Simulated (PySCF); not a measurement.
# C5H6BrF at 2 levels of theory: results, times and hardware

C5H6BrF (SMILES FCC=C1CC1Br) has 13 atoms, and is taken here as neutral and with spin multiplicity 1. An NMR calculation at the LC-ωPBE/pcSseg-1 level (173 basis functions) took 60 s in PySCF, on 1 thread of an Arm Neoverse N1.

Neighbour distances: C–Br 1.94 Å, C–F 1.37 Å, C–C 1.31 to 1.51 Å, C–H 1.08 to 1.10 Å. NMR calculations, run with PySCF 2.14.0 (with in-house routines). Settings: density fitting. Each one ran with 1 thread of an Arm Neoverse N1.
- LC-ωPBE (pcSseg-1, 173 functions; also field gradients): 60 s; mean C shielding 112.4 ppm, mean H shielding 27.83 ppm, HOMO–LUMO gap 11.52 eV
- ωB97X (6-31G*, 128 functions): 31 s; mean C shielding 127.8 ppm, mean H shielding 28.67 ppm, HOMO–LUMO gap 11.09 eV

No cost ratio is given, since the runs differ in settings.

Each time is the wall time of a single run on a shared host, where other jobs can slow it. The results hold for the settings shown, and need not be converged.
